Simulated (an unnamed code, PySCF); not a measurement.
The cost of calculations on C2H3FGa

C2H3FGa has 7 atoms, and is taken here with a charge of +1 and with spin multiplicity 1.

Neighbour distances: Ga–F 2.21 Å, C–F 1.41 Å, C–C 1.31 Å, C–H 1.09 Å. Single points, run with PySCF 2.14.0 (with in-house routines). Settings: def2-TZVP (159 functions); density fitting. Hardware for each run: 1 thread of an Arm Neoverse V1.

Method        Energy (hartree)  HOMO–LUMO gap (eV)  Wall time
LDA           −2098.12735       3.23                9.0 s
BP86-D3(BJ)   −2102.77691       3.24                10 s
TPSS-D3(BJ)   −2102.52809       3.40                16 s
LC-ωPBE       −2102.13151       10.27               10 s
PBE0-D3(BJ)   −2102.06594       5.29                4.5 s
ωB97X-D3(BJ)  −2102.50584       9.73                5.4 s

With matching settings and hardware, PBE0-D3(BJ) took about 0.50 times as long as LDA. A ratio under one can come from fewer iterations or a quieter host. No ratio to LDA is drawn for TPSS-D3(BJ), since the runs differ in settings.

Another geometry was used too. Neighbour distances: Ga–F 2.22 Å, C–F 1.44 Å, C–C 1.31 Å, C–H 1.08 Å. Single points, run with the unnamed code. Each one ran with 2 threads of an Intel Xeon 6975P-C (Granite Rapids).

Method   Basis                       Energy (hartree)  Correlation energy (hartree)  HOMO–LUMO gap (eV)  Notes
PBE0     def2-TZVPD (195 functions)  −2102.06364       –                             5.44                also forces
CCSD(T)  def2-TZVP (159 functions)   −2100.78855       −0.78894                      –                   12 frozen orbitals

The CCSD(T)/def2-TZVP run was launched with:
    dft run input.yaml --threads 2 --pin off --max-ram 4350MiB --events-out events.jsonl --progress --plain --runs-dir runs

Times are wall-clock times, each measured once on a shared host, where other jobs can slow it. The unnamed code was a development build of December 2026. Results belong to these settings; their convergence is not shown here.
